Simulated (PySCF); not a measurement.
# CeN2H4 at 2 levels of theory: results, times and hardware

CeN2H4 has 7 atoms, and is taken here as neutral and with spin multiplicity 1. A run at the ωB97X level (79 basis functions) took 4.7 s in PySCF, on 2 threads of an Arm Neoverse V1, building on an earlier run. Every run below took under ten seconds.

Neighbour distances: Ce–N 2.36 Å, N–H 1.02 Å. Single points with forces, computed with PySCF 2.14.0. Settings: Ce lcecp-0-SVP with ECP48, N def2-SVP, H def2-SVP (79 functions); density fitting; 2 f electrons in the core, outside the multiplicity; started from an earlier run. Each one ran with 2 threads of an Arm Neoverse V1.

| Method | Energy (hartree) | HOMO–LUMO gap (eV) | Dipole (D) | Wall time |
| --- | --- | --- | --- | --- |
| PBE | −138.38655 | 2.09 | 4.60 | 4.1 s |
| ωB97X | −138.48000 | 7.60 | 5.44 | 4.7 s |

No ratio is drawn from the two times, because of a start from an earlier run.

The ωB97X run was launched with `OMP_NUM_THREADS=2 python run.py`.

Each time is the wall time of a single run on a shared host, where other jobs can slow it. Results belong to these settings; their convergence is not shown here.
